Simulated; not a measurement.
How long does r²SCAN take for C3H6AgB?

C3H6AgB has 11 atoms, and is taken here as neutral and with spin multiplicity 1. A run at the r²SCAN-D4/def2-SVP level (117 basis functions) finished in 3.3 s, on 2 threads of an Arm Neoverse V1. Every run below took under ten seconds.

Neighbour distances include: Ag–C 2.19 Å, Ag–B 2.28 Å, C–C 1.49 to 1.51 Å, B–C 1.51 Å. Single points, computed with an electronic-structure code. Each one ran with 2 threads of an Arm Neoverse V1.

Method     Basis                     Energy (hartree)  Wall time  Notes
r²SCAN-D4  def2-SVP (117 functions)  −289.52233        3.3 s      no search from other starts; core potential
HF         STO-3G (53 functions)     −5286.51959       0.87 s

No ratio is drawn from the two times, since the runs differ in settings.

The r²SCAN-D4/def2-SVP run was launched with:
    dft run input.yaml --threads 2 --pin off --max-ram 4350MiB --events-out events.jsonl --progress --plain --runs-dir runs

Times are wall-clock times, each measured once on a shared host, where other jobs can slow it. The program was a development build of December 2026, and later builds may differ in speed. Unless noted, its times include a search for a lower state from other starts. Results belong to these settings; their convergence is not shown here.
